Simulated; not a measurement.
# Timings for CH3AlBr: r²SCAN, CCSD(T) and more

CH3AlBr (SMILES [CH2][AlH][Br]) has 6 atoms, and is taken here as neutral and with spin multiplicity 2. A run at the CCSD(T)/def2-SVP level (79 basis functions) took 16 s, on 1 thread of an Arm Neoverse V1. Every run below took under a minute.

Neighbour distances: Al–Br 2.27 Å, Al–C 1.92 Å, Al–H 1.58 Å, C–H 1.10 Å. Single points, run with an electronic-structure code. Settings: unrestricted. Each run used 1 thread of an Arm Neoverse V1.

| Method | Basis | Energy (hartree) | Correlation energy (hartree) | Dipole (D) | Wall time | Notes |
| --- | --- | --- | --- | --- | --- | --- |
| PBE0 | def2-TZVPD (164 functions) | −2856.05996 | – | 1.91 | 16 s | also forces |
| MP2 | def2-TZVPP (163 functions) | −2854.49694 | −0.49044 | – | 7.2 s | 15 frozen orbitals |
| CCSD(T) | def2-SVP (79 functions) | −2854.00372 | −0.44225 | – | 16 s | 15 frozen orbitals |

No ratio to PBE0/def2-TZVPD is drawn for MP2/def2-TZVPP or CCSD(T)/def2-SVP, since the runs differ in settings.

Another geometry was used too. Neighbour distances: Al–Br 2.26 Å, Al–C 1.93 Å, Al–H 1.53 Å, C–H 1.09 Å. Single point, computed with an electronic-structure code. Settings: def2-SVP (79 functions); unrestricted; no search from other starts. r²SCAN-D4 took 4.2 s on 1 thread of an Arm Neoverse V1. Result: energy −2856.01914 hartree.

The CCSD(T)/def2-SVP run was launched with `dft run input.yaml --threads 1 --pin off --max-ram 2610MiB --events-out events.jsonl --progress --plain --runs-dir runs`.

Each time is the wall time of a single run on a shared host, where other jobs can slow it. The times of the program are those of a development build of December 2026. Unless noted, its times include a search for a lower state from other starts. The results hold for the settings shown, and need not be converged.
